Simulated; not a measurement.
# How long does CCSD(T) take for CHBO?

CHBO has 4 atoms, and is taken here as neutral and with spin multiplicity 1. A run at the CCSD(T)/def2-TZVPP level (107 basis functions) finished in 2.5 s, on 2 threads of an Intel Xeon Platinum 8488C (Sapphire Rapids). Every run below took under ten seconds.

Neighbour distances: C–O 1.32 Å, B–O 1.32 Å, C–H 1.12 Å. Single points, run with an electronic-structure code. Settings: def2-TZVPP (107 functions). Each run used 2 threads of an Intel Xeon Platinum 8488C (Sapphire Rapids).

| Method | Energy (hartree) | Correlation energy (hartree) | HOMO–LUMO gap (eV) | Wall time | Notes |
| --- | --- | --- | --- | --- | --- |
| PBE-D4 | −138.47417 | – | – | 0.55 s |  |
| r²SCAN-D4 | −138.56128 | – | – | 0.80 s |  |
| B3LYP-D4 | −138.65763 | – | – | 0.55 s |  |
| PBE0-D4 | −138.47755 | – | 3.97 | 0.50 s |  |
| ωB97M-V | −138.61050 | – | – | 1.4 s |  |
| CCSD(T) | −138.37083 | −0.47624 | – | 2.5 s | 3 frozen orbitals |

With matching settings and hardware, CCSD(T) took about 1.9 times as long as ωB97M-V.

The CCSD(T) run was launched with `dft run in.yaml --threads 2 --pin off --events-out ev --progress --plain --max-ram 4352MiB`.

Times are wall-clock times, each measured once on a host shared with other jobs, which makes it rough. The times of the program are those of a development build of December 2026. Unless noted, its times include a search for a lower state from other starts. The results hold for the settings shown, and need not be converged.
